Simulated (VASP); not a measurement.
# Hg3ZnTe4: results and run times by method

The system is a crystal of composition Hg3ZnTe4. A run at the HSE06 level (8 atoms, 2×2×2 k mesh) finished in 12 min in VASP, with 1 MPI rank on an Intel Xeon Platinum 8488C (Sapphire Rapids).

Cell: 8 atoms, space group P-43m, edges of 6.457 Å, angles of 90°, 33.65 Å³ per atom. Single points with forces and stress, run with VASP 6.6.1. Settings: no spin polarisation.

| Method | Basis | k mesh | Gap (eV) | Pressure (GPa) | Largest force (eV/Å) | Wall time | Hardware | Notes |
| --- | --- | --- | --- | --- | --- | --- | --- | --- |
| PBE | PAW (Hg, Te, Zn), 500 eV | 4×4×4 | none | 1.4 | 0.009 | 2.1 min | 1 MPI rank, Intel Xeon | also fields on a grid |
| r²SCAN | PAW (Hg, Te, Zn), 550 eV | 4×4×4 | none | 0.0 | 0.009 | 8.0 min | 1 MPI rank, AMD EPYC (Zen 5) |  |
| HSE06 | PAW (Hg, Te, Zn), 400 eV | 2×2×2 | 0.37 | 0.0 | 0.122 | 12 min | 1 MPI rank, Intel Xeon Platinum 8488C (Sapphire Rapids) |  |

No ratio to PBE is drawn for r²SCAN or HSE06, since the runs differ in hardware and settings. The times of r²SCAN and HSE06 include a first step with PBE, which took 1.8 min and 25 s.

Starting cell: 8 atoms, space group P-43m, edges of 6.532 Å, angles of 90°, 34.83 Å³ per atom. Relaxation of cell and atoms, run with VASP 6.6.1. Settings: plane waves to 550 eV with PAW (Hg, Te, Zn); a 4×4×4 k mesh; no spin polarisation. r²SCAN took 30 min with 1 MPI rank on an Intel Xeon. Result: relaxed volume 33.70 Å³/atom, no gap.

The time of r²SCAN includes a first relaxation with PBE, which took 4.5 min.

Each step of the HSE06 run was launched with `mpirun -np 1 vasp_std > vasp.out`.

Times are wall-clock times, each measured once on a host shared with other jobs, which makes it rough. Gaps are read on the k mesh, which can miss the band edges. The results hold for the settings shown, and need not be converged.
